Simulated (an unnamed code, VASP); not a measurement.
# How long does r²SCAN take for Sr3V4O11?

The system is a slab of composition Sr3V4O11. A relaxation of the atoms at the r²SCAN+rVV10 level (18 atoms, 9×9×1 k mesh) took 1.8 min in the unnamed code, on 4 threads of an Intel Xeon 6975P-C (Granite Rapids).

Starting cell: 18 atoms, edges of 3.819, 3.819 and 25.458 Å, angles of 90°. Relaxation of the atoms, run with the unnamed code. Settings: plane waves to 500 eV with PAW (an earlier set); a 9×9×1 k mesh; no spin polarisation. r²SCAN+rVV10 took 1.8 min on 4 threads of an Intel Xeon 6975P-C (Granite Rapids). Result: no gap.

Another structure of this composition, at the start: 18 atoms, edges of 3.811, 3.811 and 25.432 Å, angles of 90°. Relaxation of the atoms, computed with VASP 6.6.1. Settings: plane waves to 520 eV with PAW (O, Sr_sv, V_sv); a 7×7×1 k mesh; no spin polarisation; PBEsol. Result: no gap.

The r²SCAN+rVV10 run was launched with `dft run input.yaml --threads 4 --pin off --max-ram 12288MiB --backend cpu --events-out ev --progress --plain --runs-dir out`.

Times are wall-clock times, each measured once on a shared host, where other jobs can slow it. The times of the unnamed code are those of a development build of December 2026. The results hold for the settings shown, and need not be converged.
